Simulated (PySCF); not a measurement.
C3H10B at 2 levels of theory: results, times and hardware

C3H10B (SMILES C[BH-](C)C) has 14 atoms, and is taken here with a charge of −1 and with spin multiplicity 1. An NMR calculation at the PBE0/pcSseg-1 level (118 basis functions) finished in 8.2 s in PySCF, on 1 thread of an Arm Neoverse V1. Every run below took under ten seconds.

Neighbour distances: B–C 1.65 Å, C–H 1.11 Å, B–H 1.27 Å. NMR calculation, computed with PySCF 2.14.0 (with in-house routines). Settings: pcSseg-1 (118 functions); density fitting. PBE0 took 8.2 s on 1 thread of an Arm Neoverse V1. Result: mean C shielding 169.3 ppm, mean H shielding 31.70 ppm, HOMO–LUMO gap 7.72 eV.

The geometry is the same as above. Single point, run with PySCF 2.14.0 (with in-house routines). Settings: ma-def2-SVP (122 functions); density fitting; continuum solvent, dichloromethane. ωB97X-D3(BJ) took 5.1 s on 1 thread of an Arm Neoverse V1. Result: energy −145.30029 hartree, HOMO–LUMO gap 10.20 eV.

Times are wall-clock times, each measured once on a host shared with other jobs, which makes it rough. Results belong to these settings; their convergence is not shown here.
